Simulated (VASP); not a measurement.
# Timings for TlH3: PBE and HSE06

The system is a crystal of composition TlH3. A run at the HSE06 level (4 atoms, 3×3×3 k mesh) finished in 33 s in VASP, with 1 MPI rank on an Intel Xeon 6975P-C (Granite Rapids). Every run below took under a minute.

Cell: 4 atoms, space group Pm-3m, edges of 3.716 Å, angles of 90°, 12.83 Å³ per atom. Single points, run with VASP 6.6.1. Settings: no spin polarisation.
- PBE (plane waves to 500 eV with PAW (H, Tl_d); 9×9×9 mesh; also fields on a grid): 35 s with 1 MPI rank on an AMD EPYC 7R43 (Zen 3); no gap, pressure −6.5 GPa
- HSE06 (plane waves to 520 eV with PAW (H, Tl_d); 3×3×3 mesh): 33 s with 1 MPI rank on an Intel Xeon 6975P-C (Granite Rapids); no gap, pressure −9.3 GPa

No cost ratio is given, since the runs differ in hardware and settings. The time of HSE06 includes a first step with PBE, which took 2.4 s.

Each step of the HSE06 run was launched with `mpirun -np 1 vasp_std > vasp.out`.

Times are wall-clock times, each measured once on a shared host, where other jobs can slow it. The 3×3×3 mesh is coarse, and a denser one would cost more. The results hold for the settings shown, and need not be converged.
